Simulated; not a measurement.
How long does r²SCAN take for CH3AgNNa?

CH3AgNNa has 7 atoms, and is taken here as neutral and with spin multiplicity 1. A run at the r²SCAN-D4/def2-SVP level (89 basis functions) finished in 2.1 s, on 2 threads of an Arm Neoverse V1.

Neighbour distances include: Na–Ag 2.75 Å, Ag–N 2.29 Å, Ag–C 2.05 Å, Na–N 2.42 Å. Single points, computed with an electronic-structure code. Each one ran with 2 threads of an Arm Neoverse V1.

Method     Basis                    Energy (hartree)  Wall time  Notes
r²SCAN-D4  def2-SVP (89 functions)  −403.69550        2.1 s      no search from other starts; core potential
HF         STO-3G (49 functions)    −5399.28997       0.44 s

No cost ratio is given, since the runs differ in settings.

The r²SCAN-D4/def2-SVP run was launched with:
    dft run input.yaml --threads 2 --pin off --max-ram 4350MiB --events-out events.jsonl --progress --plain --runs-dir runs

Times are wall-clock times, each measured once on a shared host, where other jobs can slow it. The program was a development build of December 2026, and later builds may differ in speed. Unless noted, its times include a search for a lower state from other starts. The results hold for the settings shown, and need not be converged.
